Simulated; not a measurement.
# C2H5Br2Ga at 2 levels of theory: results, times and hardware

C2H5Br2Ga (SMILES [CH3][Ga-]1([Br])[CH2][Br+]1) has 10 atoms, and is taken here as neutral and with spin multiplicity 1. A run at the r²SCAN-D4/def2-SVP level (149 basis functions) needed 3.3 s, on 2 threads of an Intel Xeon at 2.7 GHz.

Neighbour distances: Ga–Br 2.30 to 2.74 Å, C–Br 2.00 Å, Ga–C 2.03 to 2.04 Å, C–H 1.09 Å. Single points, computed with an electronic-structure code. Each run used 2 threads of an Intel Xeon at 2.7 GHz.
- r²SCAN-D4 (def2-SVP, 149 functions; no search from other starts): 3.3 s; energy −7151.45225 hartree, HOMO–LUMO gap 5.02 eV
- HF (STO-3G, 69 functions): 1.1 s; energy −7068.01013 hartree

No cost ratio is given, since the runs differ in settings.

The r²SCAN-D4/def2-SVP run was launched with `dft run input.yaml --threads 2 --pin off --max-ram 5220MiB --events-out events.jsonl --progress --plain --runs-dir runs`.

Each time is the wall time of a single run on a shared host, where other jobs can slow it. The program was a development build of December 2026, and later builds may differ in speed. Unless noted, its times include a search for a lower state from other starts. The results hold for the settings shown, and need not be converged.
